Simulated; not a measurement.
# What PBE and CCSD(T) cost for CH6ClFSi2

CH6ClFSi2 (SMILES FC[SiH]([SiH3])Cl) has 11 atoms, and is taken here as neutral and with spin multiplicity 1. A run at the CCSD(T)/def2-TZVPP level (272 basis functions) needed 52 s, on 4 threads of an AMD EPYC 9R45 (Zen 5). Every run below took under a minute.

Neighbour distances include: Si–Cl 2.07 Å, Si–Si 2.34 Å, Si–C 1.90 Å, C–F 1.39 Å. Single points, computed with an electronic-structure code. Hardware for each run: 4 threads of an AMD EPYC 9R45 (Zen 5).

| Method | Basis | Energy (hartree) | Correlation energy (hartree) | HOMO–LUMO gap (eV) | Dipole (D) | Wall time | Notes |
| --- | --- | --- | --- | --- | --- | --- | --- |
| PBE-D4 | def2-TZVPP (272 functions) | −1180.23768 | – | 5.39 | 0.20 | 1.1 s | also forces |
| r²SCAN-D4 | def2-TZVPP (272 functions) | −1180.72473 | – | 5.96 | 0.19 | 1.8 s | also forces |
| PBE0-D4 | def2-TZVPP (272 functions) | −1180.34003 | – | 7.52 | – | 1.4 s |  |
| ωB97M-V | def2-TZVPP (272 functions) | −1180.75141 | – | 11.44 | 0.19 | 4.4 s | also forces |
| ωB97X-V | def2-TZVPP (272 functions) | −1180.67080 | – | 11.93 | – | 3.1 s |  |
| B2PLYP | def2-TZVPP (272 functions) | −1180.40616 | – | – | – | 2.1 s | 17 frozen orbitals |
| MP2 | def2-QZVPP (504 functions) | −1179.26455 | −0.92876 | – | – | 8.0 s | 17 frozen orbitals |
| CCSD(T) | def2-TZVPP (272 functions) | −1179.25053 | −0.95159 | – | – | 52 s | 17 frozen orbitals |

At the same numerical settings on the same kind of machine, r²SCAN-D4/def2-TZVPP took about 1.7 times as long as PBE-D4/def2-TZVPP, and ωB97M-V/def2-TZVPP about 4.2 times. No ratio to PBE-D4/def2-TZVPP is drawn for the other higher levels, since the runs differ in settings.

The CCSD(T)/def2-TZVPP run was launched with `dft run in.yaml --threads 4 --pin off --events-out ev --progress --plain --max-ram 10444MiB`.

Each time is the wall time of a single run on a shared host, where other jobs can slow it. The program was a development build of December 2026, and later builds may differ in speed. Unless noted, its times include a search for a lower state from other starts. Results belong to these settings; their convergence is not shown here.
